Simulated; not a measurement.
# The cost of calculations on Al2H4O

Al2H4O (SMILES [OH][AlH][AlH2]) has 7 atoms, and is taken here as neutral and with spin multiplicity 1. A run at the CCSD(T)/def2-TZVPP level (171 basis functions) took 18 s, on 2 threads of an Arm Neoverse V2.

Neighbour distances: Al–Al 2.59 Å, Al–O 1.71 Å, Al–H 1.59 to 1.60 Å, O–H 0.96 Å. Single points, computed with an electronic-structure code. Hardware for each run: 2 threads of an Arm Neoverse V2.

| Method | Basis | Energy (hartree) | Correlation energy (hartree) | HOMO–LUMO gap (eV) | Dipole (D) | Wall time | Notes |
| --- | --- | --- | --- | --- | --- | --- | --- |
| BLYP-D4 | def2-TZVPP (171 functions) | −562.55809 | – | 3.07 | – | 1.8 s |  |
| revPBE-D4 | def2-TZVPP (171 functions) | −562.43598 | – | 3.12 | – | 1.6 s |  |
| B97M-V | def2-TZVPP (171 functions) | −562.42488 | – | 3.32 | – | 7.0 s |  |
| r²SCAN-D4 | def2-TZVPP (171 functions) | −562.46246 | – | 3.52 | 1.20 | 4.0 s | also forces |
| HSE06-D4 | def2-TZVPP (171 functions) | −562.23019 | – | 4.09 | – | 2.5 s |  |
| PBE0-D4 | def2-TZVPP (171 functions) | −562.24643 | – | 4.85 | – | 2.0 s |  |
| r²SCANh-D4 | def2-TZVPP (171 functions) | −562.45411 | – | 4.17 | – | 3.6 s |  |
| B2PLYP | def2-TZVPP (171 functions) | −562.27439 | – | – | – | 3.8 s | 11 frozen orbitals |
| MP2 | def2-QZVPP (317 functions) | −561.55829 | −0.43203 | – | – | 11 s | 11 frozen orbitals |
| RPA@PBE | def2-TZVPP (171 functions) | −561.77718 | −0.71038 | – | – | 3.8 s | 11 frozen orbitals |
| CCSD(T) | def2-TZVPP (171 functions) | −561.55525 | −0.44718 | – | – | 18 s | 11 frozen orbitals |

With matching settings and hardware, B2PLYP/def2-TZVPP took about 2.2 times as long as BLYP-D4/def2-TZVPP, RPA@PBE/def2-TZVPP about 2.1 times and CCSD(T)/def2-TZVPP about 10 times. No ratio to BLYP-D4/def2-TZVPP is drawn for r²SCAN-D4/def2-TZVPP or MP2/def2-QZVPP, since the runs differ in settings.

The CCSD(T)/def2-TZVPP run was launched with `dft run in.yaml --threads 2 --pin off --events-out ev --progress --plain --max-ram 4352MiB`.

Times are wall-clock times, each measured once on a host shared with other jobs, which makes it rough. The program was a development build of December 2026, and later builds may differ in speed. Unless noted, its times include a search for a lower state from other starts. Results belong to these settings; their convergence is not shown here.
